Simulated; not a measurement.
# C5H7BOS at 3 levels of theory: results, times and hardware

C5H7BOS (SMILES Bc1csc(OC)c1) has 15 atoms, and is taken here as neutral and with spin multiplicity 1. A run at the CCSD(T)/def2-SVP level (151 basis functions) needed 86 s, on 2 threads of an Arm Neoverse V1.

Neighbour distances include: C–S 1.72 to 1.75 Å, C–O 1.34 to 1.42 Å, C–C 1.37 to 1.44 Å, B–C 1.53 Å. Single points, computed with an electronic-structure code. Hardware for each run: 2 threads of an Arm Neoverse V1.

| Method | Basis | Energy (hartree) | Correlation energy (hartree) | Wall time | Notes |
| --- | --- | --- | --- | --- | --- |
| MP2 | def2-TZVPP (357 functions) | −691.87878 | −1.31165 | 26 s | 12 frozen orbitals |
| CCSD(T) | def2-SVP (151 functions) | −691.25631 | −1.16082 | 86 s | 12 frozen orbitals |

No cost ratio is given, since the runs differ in settings.

Another geometry was used too. Neighbour distances include: C–S 1.72 to 1.74 Å, C–O 1.35 to 1.41 Å, C–C 1.35 to 1.43 Å, B–C 1.53 Å. Single point, computed with an electronic-structure code. Settings: def2-SVP (151 functions); no search from other starts. r²SCAN-D4 took 4.5 s on 2 threads of an Arm Neoverse V1. Result: energy −692.42587 hartree, HOMO–LUMO gap 3.18 eV.

The CCSD(T)/def2-SVP run was launched with `dft run input.yaml --threads 2 --pin off --max-ram 5220MiB --events-out events.jsonl --progress --plain --runs-dir runs`.

Each time is the wall time of a single run on a host shared with other jobs, which makes it rough. The program was a development build of December 2026, and later builds may differ in speed. Unless noted, its times include a search for a lower state from other starts. The results hold for the settings shown, and need not be converged.
